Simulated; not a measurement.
# How long does CCSD(T) take for C4FeO4?

C4FeO4 has 9 atoms, and is taken here as neutral and with spin multiplicity 1. A run at the CCSD(T)/def2-QZVPP level (556 basis functions) took 7.7 min, on one NVIDIA H100 GPU and 1 thread of an AMD EPYC 7R13 (Zen 3). Every run below took under ten minutes.

Neighbour distances: Fe–C 1.76 to 1.81 Å, C–O 1.14 to 1.15 Å. Single points, computed with an electronic-structure code. Each run used one NVIDIA H100 GPU and 1 thread of an AMD EPYC 7R13 (Zen 3).

| Method | Basis | Energy (hartree) | Correlation energy (hartree) | Wall time | Notes |
| --- | --- | --- | --- | --- | --- |
| PBE | def2-TZVP (293 functions) | −1716.62363 | – | 6.0 s | unrestricted |
| r²SCAN | def2-TZVP (293 functions) | −1717.06671 | – | 11 s | unrestricted |
| HF | def2-SVP (143 functions) | −1712.64288 | – | 10 s | unrestricted |
| B3LYP | def2-TZVP (293 functions) | −1717.30176 | – | 4.5 s | unrestricted |
| PBE0 | def2-TZVP (293 functions) | −1716.52852 | – | 5.5 s | unrestricted |
| ωB97M-V | def2-TZVP (293 functions) | −1717.07498 | – | 12 s | unrestricted |
| B2PLYP | def2-TZVP (293 functions) | −1716.72158 | – | 18 s | 17 frozen orbitals; unrestricted |
| MP2 | def2-QZVPP (556 functions) | −1715.62435 | −2.25254 | 35 s | 17 frozen orbitals |
| CCSD(T) | def2-TZVPP (312 functions) | −1715.39435 | −2.06561 | 45 s | 17 frozen orbitals |
| CCSD(T) | def2-QZVPP (556 functions) | −1715.55647 | −2.18466 | 7.7 min | 17 frozen orbitals |

No ratio to PBE/def2-TZVP is drawn for the higher levels, because of different settings or searches for a lower state. ⟨S²⟩ of the unrestricted determinant reaches 1.18, against 0.00 for a pure spin state. MP2/def2-QZVPP gives 103 % of the correlation energy of CCSD(T)/def2-QZVPP.

The CCSD(T)/def2-QZVPP run was launched with `dft run in.yaml --threads 1 --pin off --events-out ev --progress --plain --max-ram 24576MiB --backend cuda --devices 0, --max-vram 18GiB`.

Times are wall-clock times, each measured once on a shared host, where other jobs can slow it. Other jobs may have used the GPU too. The times of the program are those of a development build of December 2026. Unless noted, its times include a search for a lower state from other starts. The results hold for the settings shown, and need not be converged.
